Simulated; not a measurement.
# C2H2B at 6 levels of theory: results, times and hardware

C2H2B has 5 atoms, and is taken here with a charge of +1 and with spin multiplicity 1. A run at the CCSD(T)/def2-TZVPP level (121 basis functions) took 4.3 s, on 2 threads of an Intel Xeon Platinum 8175M (Skylake). Every run below took under ten seconds.

Neighbour distances: C–C 1.23 Å, B–C 1.75 Å, C–H 1.08 to 1.09 Å. Single points, run with an electronic-structure code. Settings: def2-TZVPP (121 functions). Hardware for each run: 2 threads of an Intel Xeon Platinum 8175M (Skylake).

| Method | Energy (hartree) | Correlation energy (hartree) | HOMO–LUMO gap (eV) | Wall time | Notes |
| --- | --- | --- | --- | --- | --- |
| PBE-D4 | −101.62786 | – | – | 0.85 s |  |
| r²SCAN-D4 | −101.70025 | – | – | 1.6 s |  |
| B3LYP-D4 | −101.77937 | – | – | 1.1 s |  |
| PBE0-D4 | −101.63077 | – | 4.44 | 1.0 s |  |
| ωB97M-V | −101.72827 | – | – | 2.6 s |  |
| CCSD(T) | −101.53771 | −0.41332 | – | 4.3 s | 3 frozen orbitals |

With matching settings and hardware, ωB97M-V took about 1.6 times as long as r²SCAN-D4, and CCSD(T) about 2.7 times.

The CCSD(T) run was launched with `dft run in.yaml --threads 2 --pin off --events-out ev --progress --plain --max-ram 4352MiB`.

Each time is the wall time of a single run on a host shared with other jobs, which makes it rough. The times of the program are those of a development build of December 2026. Unless noted, its times include a search for a lower state from other starts. The results hold for the settings shown, and need not be converged.
